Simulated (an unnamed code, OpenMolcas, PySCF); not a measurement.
# C2H3N: results and run times by method

C2H3N (SMILES C=C=N) has 6 atoms, and is taken here as neutral and with spin multiplicity 1. A run at the CCSD(T)/def2-QZVPP level (261 basis functions) took 54 s in the unnamed code, on 4 threads of an Arm Neoverse V2.

Neighbour distances: C–N 1.22 Å, C–C 1.31 Å, N–H 1.02 Å, C–H 1.08 Å. Single points, computed with the unnamed code. Each one ran with 4 threads of an Arm Neoverse V2.

| Method | Basis | Energy (hartree) | Correlation energy (hartree) | HOMO–LUMO gap (eV) | Dipole (D) | Wall time | Notes |
| --- | --- | --- | --- | --- | --- | --- | --- |
| LDA | def2-TZVPP (135 functions) | −131.59413 | – | 4.47 | – | 0.83 s |  |
| revPBE-D4 | def2-TZVPP (135 functions) | −132.74590 | – | 4.55 | – | 0.50 s |  |
| B97M-V | def2-TZVPP (135 functions) | −132.76168 | – | 5.20 | – | 1.8 s |  |
| r²SCAN-D4 | def2-TZVPP (135 functions) | −132.69036 | – | 5.02 | 1.44 | 1.2 s | also forces |
| CAM-B3LYP-D4 | def2-TZVPP (135 functions) | −132.70044 | – | 9.38 | – | 0.65 s |  |
| HSE06-D4 | def2-TZVPP (135 functions) | −132.60091 | – | 6.06 | – | 0.70 s |  |
| PBE0-D4 | def2-TZVPP (135 functions) | −132.60824 | – | 6.85 | – | 0.60 s |  |
| PBE-QIDH | def2-TZVPP (135 functions) | −132.57920 | – | – | – | 0.95 s | 3 frozen orbitals |
| RPA@PBE | def2-TZVPP (135 functions) | −132.72352 | −0.82397 | – | – | 0.95 s | 3 frozen orbitals |
| CCSD(T) | def2-TZVPP (135 functions) | −132.48497 | −0.55499 | – | – | 4.2 s | 3 frozen orbitals |
| CCSD(T) | def2-QZVPP (261 functions) | −132.52097 | −0.58517 | – | – | 54 s | 3 frozen orbitals |

On like hardware and at like settings, CCSD(T)/def2-TZVPP took about 2.3 times as long as B97M-V/def2-TZVPP. No ratio to B97M-V/def2-TZVPP is drawn for the other higher levels, because of different settings or a very short run.

Neighbour distances at the start: C–N 1.22 Å, C–C 1.31 Å, N–H 1.02 Å, C–H 1.08 Å. Geometry optimisations, run with the unnamed code. Settings: def2-TZVPP (135 functions). Each run used 2 threads of an AMD EPYC 7R43 (Zen 3).

| Method | Energy (hartree) | Correlation energy (hartree) | Dipole (D) | Wall time | Notes |
| --- | --- | --- | --- | --- | --- |
| PBE-D4 | −132.60605 | – | 1.40 | 8.5 s |  |
| r²SCAN-D4 | −132.69039 | – | 1.44 | 15 s |  |
| B3LYP-D4 | −132.77845 | – | 1.46 | 14 s |  |
| B2PLYP | −132.65569 | – | – | 45 s | 3 frozen orbitals |
| MP2 | −132.44240 | −0.51319 | – | 27 s | 3 frozen orbitals |

No ratio to PBE-D4 is drawn for the higher levels, because of different settings or possibly different numbers of steps.

Neighbour distances: C–N 1.22 Å, C–C 1.31 Å, N–H 1.02 Å, C–H 1.08 Å. Single points, run with PySCF 2.14.0. Settings: aug-cc-pVTZ (207 functions); density fitting. Hardware for each run: 2 threads of an Intel Xeon at 2.7 GHz.

| Method | Energy (hartree) | HOMO–LUMO gap (eV) | Dipole (D) |
| --- | --- | --- | --- |
| PBE | −132.60086 | 4.47 | 1.37 |
| r²SCAN | −132.68792 | 4.96 | 1.41 |
| HF | −131.92677 | 10.43 | 1.60 |
| ωB97M-V | −132.70904 | 9.43 | 1.45 |

Another geometry was used too. Neighbour distances: C–N 1.21 Å, C–C 1.29 Å, N–H 1.01 Å, C–H 1.07 Å. Single points, computed with OpenMolcas 26.06. Each one ran with 1 thread of an Arm Neoverse V1.

| Method | Basis | Energy (hartree) | Correlation energy (hartree) | HOMO–LUMO gap (eV) | Dipole (D) | Notes |
| --- | --- | --- | --- | --- | --- | --- |
| TPSS | STO-3G (18 functions) | −131.04582 | – | 5.00 | 1.38 | also forces |
| HF | def2-SVP (57 functions) | −131.77286 | – | 13.88 | 1.61 | also forces |
| PBE0 | def2-SVP (57 functions) | −132.45235 | – | 6.80 | 1.42 | also forces |
| MP2 | ANO-S-VDZP (57 functions) | −132.24583 | −0.34974 | – | – | 4 frozen orbitals |
| CCSD | def2-SVPD (84 functions) | −132.24056 | −0.46045 | – | – | 3 frozen orbitals |

The CCSD(T)/def2-QZVPP run was launched with `dft run in.yaml --threads 4 --pin off --events-out ev --progress --plain --max-ram 10444MiB`.

Each time is the wall time of a single run on a shared host, where other jobs can slow it. The times of the unnamed code are those of a development build of December 2026. Unless noted, its times include a search for a lower state from other starts. Results belong to these settings; their convergence is not shown here.
